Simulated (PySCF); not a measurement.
# How long does B3LYP take for C6H9AlN2?

C6H9AlN2 (SMILES [H]N=Cc1ccc[n+]([AlH3-])c1) has 18 atoms, and is taken here as neutral and with spin multiplicity 1. A TDDFT calculation at the B3LYP/def2-SVPD level (256 basis functions) finished in 98 s in PySCF, on 1 thread of an Arm Neoverse N1.

Neighbour distances include: Al–N 2.06 Å, C–N 1.27 to 1.34 Å, C–C 1.39 to 1.48 Å, Al–H 1.61 Å. TDDFT calculation with polarisability, run with PySCF 2.14.0 (with in-house routines). Settings: def2-SVPD (256 functions); density fitting; continuum solvent, dichloromethane. B3LYP (6 singlets) took 98 s on 1 thread of an Arm Neoverse N1. Result: lowest singlet excitation 4.38 eV, HOMO–LUMO gap 5.18 eV.

The geometry is the same as above. NMR calculation, run with PySCF 2.14.0 (with in-house routines). Settings: pcSseg-1 (205 functions); density fitting; continuum solvent, water. PBE0 took 62 s on 1 thread of an Arm Neoverse N1. Result: mean C shielding 34.6 ppm, mean H shielding 23.80 ppm, HOMO–LUMO gap 5.75 eV.

Times are wall-clock times, each measured once on a host shared with other jobs, which makes it rough. Results belong to these settings; their convergence is not shown here.
